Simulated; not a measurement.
Timings for BeZnSiH2: r²SCAN, CCSD(T) and more

BeZnSiH2 (SMILES [BeH][Si][ZnH]) has 5 atoms, and is taken here as neutral and with spin multiplicity 3, which need not be its ground state. A run at the CCSD(T)/def2-TZVPP level (153 basis functions) took 2.6 min, on 2 threads of an Arm Neoverse V2. Every run below took under five minutes.

Neighbour distances: Zn–Si 2.33 Å, Be–Si 2.10 Å, Zn–H 1.57 Å, Be–H 1.29 Å. Single points, run with an electronic-structure code. Settings: unrestricted. Hardware for each run: 2 threads of an Arm Neoverse V2.

Method     Basis                    Energy (hartree)  Wall time  Notes
r²SCAN-D4  def2-SVP (68 functions)  −2084.32810       1.9 s      no search from other starts
HF         STO-3G (34 functions)    −2058.58440       7.8 s

No ratio is drawn from the two times, since the runs differ in settings. ⟨S²⟩ of the unrestricted determinant reaches 3.80, against 2.00 for a pure spin state.

Another geometry was used too. Neighbour distances: Zn–Si 2.29 Å, Be–Si 2.10 Å, Zn–H 1.53 Å, Be–H 1.34 Å. Single point, computed with an electronic-structure code. Settings: def2-TZVPP (153 functions); unrestricted. CCSD(T) (10 frozen orbitals) took 2.6 min on 2 threads of an Arm Neoverse V2. Result: energy −2083.44416 hartree, correlation energy −0.96505 hartree.

The CCSD(T)/def2-TZVPP run was launched with:
    dft run input.yaml --threads 2 --pin off --max-ram 4350MiB --events-out events.jsonl --progress --plain --runs-dir runs

Times are wall-clock times, each measured once on a host shared with other jobs, which makes it rough. The program was a development build of December 2026, and later builds may differ in speed. Unless noted, its times include a search for a lower state from other starts. Results belong to these settings; their convergence is not shown here.
